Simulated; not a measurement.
# TiB6: results and run times by method

TiB6 has 7 atoms, and is taken here with a charge of +1 and with spin multiplicity 2. A run at the PBE0-D4/def2-TZVP level (231 basis functions) needed 10 s, on 4 threads of an Arm Neoverse V2.

Neighbour distances: Ti–B 2.03 to 2.55 Å, B–B 1.58 to 1.79 Å. Single points, run with an electronic-structure code. Settings: def2-TZVP (231 functions); unrestricted; no search from other starts. Hardware for each run: 4 threads of an Arm Neoverse V2.
- PBE-D4 (started from an earlier run): 4.9 s; energy −997.66266 hartree
- r²SCAN-D4 (started from an earlier run): 12 s; energy −997.97372 hartree
- PBE0-D4: 10 s; energy −997.67665 hartree

No ratio to PBE-D4 is drawn for r²SCAN-D4 or PBE0-D4, because of different settings or a start from an earlier run.

The PBE0-D4 run was launched with `dft run in.yaml --threads 4 --pin off --events-out ev --progress --plain --max-ram 4787MiB`.

Each time is the wall time of a single run on a host shared with other jobs, which makes it rough. The times of the program are those of a development build of December 2026. The results hold for the settings shown, and need not be converged.
